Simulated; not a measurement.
# What HF and r²SCAN cost for CH4CaGeSi

CH4CaGeSi has 8 atoms, and is taken here as neutral and with spin multiplicity 1. A run at the r²SCAN-D4/def2-SVP level (108 basis functions) finished in 3.6 s, on 2 threads of an Arm Neoverse V1.

Neighbour distances include: Ca–Ge 2.65 Å, Ge–C 2.02 Å, Ca–Si 2.71 Å, Si–C 1.89 Å. Single points, run with an electronic-structure code. Each run used 2 threads of an Arm Neoverse V1.

| Method | Basis | Energy (hartree) | Wall time | Notes |
| --- | --- | --- | --- | --- |
| r²SCAN-D4 | def2-SVP (108 functions) | −3083.97141 | 3.6 s | no search from other starts |
| HF | STO-3G (49 functions) | −3046.91747 | 0.36 s |  |

No ratio is drawn from the two times, since the runs differ in settings.

The r²SCAN-D4/def2-SVP run was launched with `dft run input.yaml --threads 2 --pin off --max-ram 4350MiB --events-out events.jsonl --progress --plain --runs-dir runs`.

Times are wall-clock times, each measured once on a shared host, where other jobs can slow it. The program was a development build of December 2026, and later builds may differ in speed. Unless noted, its times include a search for a lower state from other starts. Results belong to these settings; their convergence is not shown here.
